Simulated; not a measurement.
# C3H7BN2Si: results and run times by method

C3H7BN2Si (SMILES Bc1nccn1[SiH3]) has 14 atoms, and is taken here as neutral and with spin multiplicity 1. A run at the CCSD(T)/def2-SVP level (137 basis functions) needed 54 s, on 2 threads of an Intel Xeon at 2.5 GHz (Skylake/Cascade Lake). Every run below took under a minute.

Neighbour distances include: Si–N 1.79 Å, C–N 1.34 to 1.41 Å, C–C 1.39 Å, B–C 1.52 Å. Single points, run with an electronic-structure code. Each one ran with 2 threads of an Intel Xeon at 2.5 GHz (Skylake/Cascade Lake).

| Method | Basis | Energy (hartree) | Correlation energy (hartree) | Wall time | Notes |
| --- | --- | --- | --- | --- | --- |
| MP2 | def2-TZVPP (326 functions) | −541.39526 | −1.10267 | 36 s | 11 frozen orbitals |
| CCSD(T) | def2-SVP (137 functions) | −540.89908 | −0.98997 | 54 s | 11 frozen orbitals |

No cost ratio is given, since the runs differ in settings.

Another geometry was used too. Neighbour distances include: Si–N 1.76 Å, C–N 1.32 to 1.39 Å, C–C 1.37 Å, B–C 1.52 Å. Single point, run with an electronic-structure code. Settings: def2-SVP (137 functions); no search from other starts. r²SCAN-D4 took 12 s on 2 threads of an Intel Xeon at 2.5 GHz (Skylake/Cascade Lake). Result: energy −541.91614 hartree, HOMO–LUMO gap 3.79 eV.

The CCSD(T)/def2-SVP run was launched with `dft run input.yaml --threads 2 --pin off --max-ram 5220MiB --events-out events.jsonl --progress --plain --runs-dir runs`.

Times are wall-clock times, each measured once on a shared host, where other jobs can slow it. The times of the program are those of a development build of December 2026. Unless noted, its times include a search for a lower state from other starts. The results hold for the settings shown, and need not be converged.
